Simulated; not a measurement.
# Timings for LiW32Se64: PBE, HSE06 and more

The system is a supercell of composition LiW32Se64. A run at the HSE06 level (97 atoms, 1×1×1 shifted k mesh) needed 3.6 min, on one NVIDIA H100 GPU and 4 threads of an AMD EPYC 7R13 (Zen 3), building on an earlier run.

Cell: 97 atoms, edges of 13.000, 13.000 and 12.826 Å, angles of 90°, 90° and 120°, 19.35 Å³ per atom. Single points with forces, computed with an electronic-structure code. Settings: spin-polarised; total moment held. Hardware for each run: one NVIDIA H100 GPU and 4 threads of an AMD EPYC 7R13 (Zen 3).

| Method | Basis | k mesh | Gap (eV) | Largest force (eV/Å) | Net moment (μB) | Wall time | Notes |
| --- | --- | --- | --- | --- | --- | --- | --- |
| PBE | PAW (an earlier set), 420 eV | 2×2×2 shifted | none | 0.063 | 1.00 | 75 s | started from an earlier run; also populations, field gradients and analysis of states |
| r²SCAN | PAW (an earlier set), 500 eV | 1×1×1 shifted | 0.03 | 0.390 | 1.00 | 9.8 s |  |
| HSE06 | PAW (an earlier set), 420 eV | 1×1×1 shifted | – | 0.566 | – | 3.6 min | started from an earlier run; also populations, field gradients and analysis of states |

No ratio to PBE is drawn for r²SCAN or HSE06, since the runs differ in settings. At one k point in this cell, the results of HSE06 may be off.

Times are wall-clock times, each measured once on a shared host, where other jobs can slow it. Other jobs may have used the GPU too. The program was a development build of December 2026, and later builds may differ in speed. With spin, its times can include a search for a lower state. Gaps lie between the cell's highest filled and lowest empty level on the k mesh. Results belong to these settings; their convergence is not shown here.
